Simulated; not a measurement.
What PBE and CCSD(T) cost for C2H4F

C2H4F has 7 atoms, and is taken here as neutral and with spin multiplicity 2. A run at the CCSD(T)/def2-TZVPP level (149 basis functions) took 66 s, on 2 threads of an Arm Neoverse V2.

Neighbour distances: C–F 1.34 Å, C–C 1.32 Å, C–H 1.08 Å. No bond of normal length joins C2H3F and H, which come within 3.34 Å. Single points, run with an electronic-structure code. Settings: unrestricted. Hardware for each run: 2 threads of an Arm Neoverse V2.

Method     Basis                       Energy (hartree)  Correlation energy (hartree)  Wall time  Notes
BLYP-D4    def2-TZVPP (149 functions)  −178.36368        –                             2.0 s
PBE-D4     def2-TZVPP (149 functions)  −178.20234        –                             1.8 s
B97M-V     def2-TZVPP (149 functions)  −178.36506        –                             8.5 s
r²SCAN-D4  def2-TZVPP (149 functions)  −178.31023        –                             4.1 s
B3LYP-D4   def2-TZVPP (149 functions)  −178.41307        –                             2.2 s
PBE0-D4    def2-TZVPP (149 functions)  −178.21003        –                             2.4 s
ωB97M-V    def2-TZVPP (149 functions)  −178.32984        –                             9.0 s
B2PLYP     def2-TZVPP (149 functions)  −178.27402        –                             3.5 s      3 frozen orbitals
MP2        def2-QZVPP (291 functions)  −178.08812        −0.61780                      16 s       3 frozen orbitals
RPA@PBE    def2-TZVPP (149 functions)  −178.35847        −0.92991                      3.3 s      3 frozen orbitals
CCSD(T)    def2-TZVPP (149 functions)  −178.07673        −0.61463                      66 s       3 frozen orbitals

No ratio to PBE-D4/def2-TZVPP is drawn for the higher levels, because of different settings or searches for a lower state.

The CCSD(T)/def2-TZVPP run was launched with:
    dft run in.yaml --threads 2 --pin off --events-out ev --progress --plain --max-ram 4352MiB

Each time is the wall time of a single run on a host shared with other jobs, which makes it rough. The times of the program are those of a development build of December 2026. Unless noted, its times include a search for a lower state from other starts. Results belong to these settings; their convergence is not shown here.
